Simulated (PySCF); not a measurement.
# C5H9FO3: results and run times by method

C5H9FO3 (SMILES CCC1(F)OCOCO1) has 18 atoms, and is taken here as neutral and with spin multiplicity 1. An NMR calculation at the PBE0/pcSseg-1 level (198 basis functions) needed 76 s in PySCF, on 1 thread of an Intel Xeon at 2.5 GHz.

Neighbour distances: C–F 1.41 Å, C–O 1.38 to 1.41 Å, C–C 1.52 Å, C–H 1.09 to 1.11 Å. NMR calculations, run with PySCF 2.14.0 (with in-house routines). Settings: pcSseg-1 (198 functions); density fitting.

| Method | Mean C shielding (ppm) | Mean H shielding (ppm) | HOMO–LUMO gap (eV) | Wall time | Hardware | Notes |
| --- | --- | --- | --- | --- | --- | --- |
| BP86 | 109.2 | 28.33 | 7.78 | 24 s | 1 thread, Arm Neoverse V1 | continuum solvent, dichloromethane |
| PBE0 | 116.5 | 28.51 | 10.05 | 76 s | 1 thread, Intel Xeon at 2.5 GHz |  |

No ratio is drawn from the two times, since the runs differ in hardware and settings.

Times are wall-clock times, each measured once on a shared host, where other jobs can slow it. The results hold for the settings shown, and need not be converged.
